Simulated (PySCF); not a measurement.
# Timings for TiOCl2: BHandHLYP and PBE0

TiOCl2 has 4 atoms, and is taken here with a charge of −1 and with spin multiplicity 2. A run at the PBE0-D3(BJ)/ma-def2-SVP level (97 basis functions) took 2.8 s in PySCF, on 1 thread of an Arm Neoverse V2. Every run below took under a minute.

Neighbour distances: Ti–Cl 2.34 to 2.35 Å, Ti–O 1.64 Å. Single points, computed with PySCF 2.14.0 (with in-house routines). Settings: unrestricted; density fitting. Hardware for each run: 1 thread of an Arm Neoverse V2.

| Method | Basis | Energy (hartree) | Wall time | Notes |
| --- | --- | --- | --- | --- |
| BHandHLYP | def2-TZVP (150 functions) | −1845.34534 | 39 s |  |
| PBE0-D3(BJ) | ma-def2-SVP (97 functions) | −1844.42967 | 2.8 s | continuum solvent, dimethylsulfoxide |

No cost ratio is given, since the runs differ in settings.

Times are wall-clock times, each measured once on a shared host, where other jobs can slow it. The results hold for the settings shown, and need not be converged.
